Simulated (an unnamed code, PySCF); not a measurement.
The cost of calculations on C4H7

C4H7 has 11 atoms, and is taken here with a charge of +1 and with spin multiplicity 1. A run at the MP2/def2-QZVPP level (434 basis functions) took 39 s in the unnamed code, on 4 threads of an Intel Xeon at 2.5 GHz (Skylake/Cascade Lake).

Neighbour distances: C–C 1.44 to 1.55 Å, C–H 1.09 to 1.11 Å. Single points, run with the unnamed code. Hardware for each run: 4 threads of an Intel Xeon at 2.5 GHz (Skylake/Cascade Lake).

Method     Basis                       Energy (hartree)  Correlation energy (hartree)  Wall time  Notes
LDA        def2-TZVPP                  −154.84169        –                             2.7 s
PBE-D4     def2-TZVPP                  −156.11452        –                             4.3 s
r²SCAN-D4  def2-TZVPP                  −156.22699        –                             6.9 s
B3LYP-D4   def2-TZVPP                  −156.33989        –                             6.2 s
PBE0-D4    def2-SVP (91 functions)     −155.96851        –                             1.6 s
ωB97M-V    def2-TZVPP                  −156.23955        –                             12 s
B2PLYP     def2-TZVPP                  −156.17113        –                             9.3 s      4 frozen orbitals
MP2        def2-QZVPP (434 functions)  −155.94290        −0.67271                      39 s       4 frozen orbitals
CCSD(T)    def2-TZVPP                  −155.96724        −0.70414                      85 s       4 frozen orbitals

With matching settings and hardware, ωB97M-V/def2-TZVPP took about 2.8 times as long as PBE-D4/def2-TZVPP, B2PLYP/def2-TZVPP about 2.1 times and CCSD(T)/def2-TZVPP about 20 times. No ratio to PBE-D4/def2-TZVPP is drawn for PBE0-D4/def2-SVP or MP2/def2-QZVPP, since the runs differ in settings.

Another geometry was used too. Neighbour distances: C–C 1.45 to 1.55 Å, C–H 1.10 to 1.11 Å. Single points, computed with PySCF 2.14.0 (with in-house routines). Settings: def2-TZVP (166 functions); density fitting. Each run used 1 thread of an Arm Neoverse V2.

Method       Energy (hartree)  HOMO–LUMO gap (eV)
PBE-D3(BJ)   −156.11442        3.62
TPSS-D3(BJ)  −156.36663        3.78
PBE0-D3(BJ)  −156.13557        6.00

The MP2/def2-QZVPP run was launched with:
    dft run input.yaml --threads 4 --pin off --max-ram 10240MiB --backend cpu --events-out ev --progress --plain --runs-dir out

Times are wall-clock times, each measured once on a shared host, where other jobs can slow it. The times of the unnamed code are those of a development build of December 2026. Unless noted, its times include a search for a lower state from other starts. The results hold for the settings shown, and need not be converged.
